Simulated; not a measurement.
# How long does r²SCAN take for Si2HOF2?

Si2HOF2 (SMILES O=[Si][SiH](F)F) has 6 atoms, and is taken here as neutral and with spin multiplicity 2. A run at the r²SCAN-D4/def2-SVP level (83 basis functions) finished in 2.0 s, on 1 thread of an Intel Xeon 6975P-C (Granite Rapids). Every run below took under ten seconds.

Neighbour distances: Si–Si 2.29 Å, Si–F 1.61 Å, Si–O 1.51 Å, Si–H 1.46 Å. Single points, computed with an electronic-structure code. Settings: unrestricted. Each run used 1 thread of an Intel Xeon 6975P-C (Granite Rapids).

| Method | Basis | Energy (hartree) | Wall time | Notes |
| --- | --- | --- | --- | --- |
| r²SCAN-D4 | def2-SVP (83 functions) | −853.99049 | 2.0 s | no search from other starts |
| HF | STO-3G (34 functions) | −841.66105 | 0.99 s |  |

No ratio is drawn from the two times, since the runs differ in settings.

The r²SCAN-D4/def2-SVP run was launched with `dft run input.yaml --threads 1 --pin off --max-ram 2610MiB --events-out events.jsonl --progress --plain --runs-dir runs`.

Each time is the wall time of a single run on a shared host, where other jobs can slow it. The program was a development build of December 2026, and later builds may differ in speed. Unless noted, its times include a search for a lower state from other starts. The results hold for the settings shown, and need not be converged.
